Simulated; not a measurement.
# Si47CO96 at 3 levels of theory: results, times and hardware

The system is a supercell of composition Si47CO96 with a charge of −1 per cell. A run at the HSE06 level (144 atoms, 1×1×1 k mesh) finished in 13 min, on 8 threads of an Intel Xeon Platinum 8259CL (Cascade Lake), building on an earlier run.

Cell: 144 atoms, edges of 11.362, 14.372 and 14.189 Å, angles of 90°, 90° and 108.4°, 15.27 Å³ per atom. Single points with forces, computed with an electronic-structure code. Settings: spin-polarised; total moment held. Hardware for each run: 8 threads of an Intel Xeon Platinum 8259CL (Cascade Lake).

| Method | Basis | k mesh | Gap (eV) | Largest force (eV/Å) | Net moment (μB) | Wall time | Notes |
| --- | --- | --- | --- | --- | --- | --- | --- |
| PBE | PAW (an earlier set), 420 eV | 2×2×2 shifted | none | 0.021 | 1.00 | 5.6 min | started from an earlier run; also populations, field gradients and analysis of states |
| r²SCAN | PAW (an earlier set), 500 eV | 1×1×1 | 0.04 | 0.300 | 1.00 | 1.7 min |  |
| HSE06 | PAW (an earlier set), 420 eV | 1×1×1 | 0.09 | 0.531 | 1.00 | 13 min | started from an earlier run; also populations, field gradients and analysis of states |

No ratio to PBE is drawn for r²SCAN or HSE06, since the runs differ in settings. At one k point in this cell, the results of HSE06 may be off.

The HSE06 run was launched with `dft run input.yaml --threads 8 --pin off --max-ram 19783MiB --backend cpu --events-out ev --progress --plain --runs-dir out`.

Times are wall-clock times, each measured once on a shared host, where other jobs can slow it. The program was a development build of December 2026, and later builds may differ in speed. With spin, its times can include a search for a lower state. Gaps lie between the cell's highest filled and lowest empty level on the k mesh. The results hold for the settings shown, and need not be converged.
